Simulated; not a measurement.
# YGa: results and run times by method

The system is a crystal of composition YGa. A run at the r²SCAN level (2 atoms, 12×12×12 k mesh) took 21 s, on 1 thread of an Arm Neoverse V1. Every run below took under a minute.

Cell: 2 atoms, space group R-3m, edges of 4.809 Å, angles of 45°, 25.26 Å³ per atom. Single points with forces and stress, run with an electronic-structure code. Settings: a 12×12×12 k mesh; no spin polarisation. Each run used 1 thread of an Arm Neoverse V1.

| Method | Basis | Gap (eV) | Pressure (GPa) | Wall time | Notes |
| --- | --- | --- | --- | --- | --- |
| PBE | PAW, 420 eV | none | 0.0 | 27 s | also bands on a path, DOS, Bader charges and populations |
| r²SCAN | PAW, 500 eV | none | −0.4 | 21 s |  |

No ratio is drawn from the two times, since the runs differ in settings.

The r²SCAN run was launched with `dft run input.yaml --threads 1 --pin off --max-ram 2560MiB --backend cpu --events-out ev --progress --plain --runs-dir out`.

Times are wall-clock times, each measured once on a shared host, where other jobs can slow it. The program was a development build of December 2026, and later builds may differ in speed. Results belong to these settings; their convergence is not shown here.
